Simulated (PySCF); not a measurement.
Si5H10O at 2 levels of theory: results, times and hardware

Si5H10O (SMILES [SiH3]O[SiH]1[SiH2][SiH]1[SiH3]) has 16 atoms, and is taken here as neutral and with spin multiplicity 1. An NMR calculation at the PBE0/pcSseg-1 level (187 basis functions) took 21 s in PySCF, on 1 thread of an Arm Neoverse V2.

Neighbour distances: Si–Si 2.31 to 2.41 Å, Si–O 1.60 to 1.65 Å, Si–H 1.46 to 1.49 Å. NMR calculation, computed with PySCF 2.14.0 (with in-house routines). Settings: pcSseg-1 (187 functions); density fitting. PBE0 took 21 s on 1 thread of an Arm Neoverse V2. Result: mean H shielding 27.34 ppm, HOMO–LUMO gap 5.01 eV.

Another geometry was used too. Neighbour distances: Si–Si 2.32 to 2.42 Å, Si–O 1.60 to 1.65 Å, Si–H 1.46 to 1.49 Å. Single point, run with PySCF 2.14.0 (with in-house routines). Settings: cc-pVDZ (154 functions); density fitting. HSE06 took 21 s on 1 thread of an Arm Neoverse V2. Result: energy −1528.08233 hartree, HOMO–LUMO gap 4.13 eV, dipole 0.25 D.

Each time is the wall time of a single run on a shared host, where other jobs can slow it. Results belong to these settings; their convergence is not shown here.
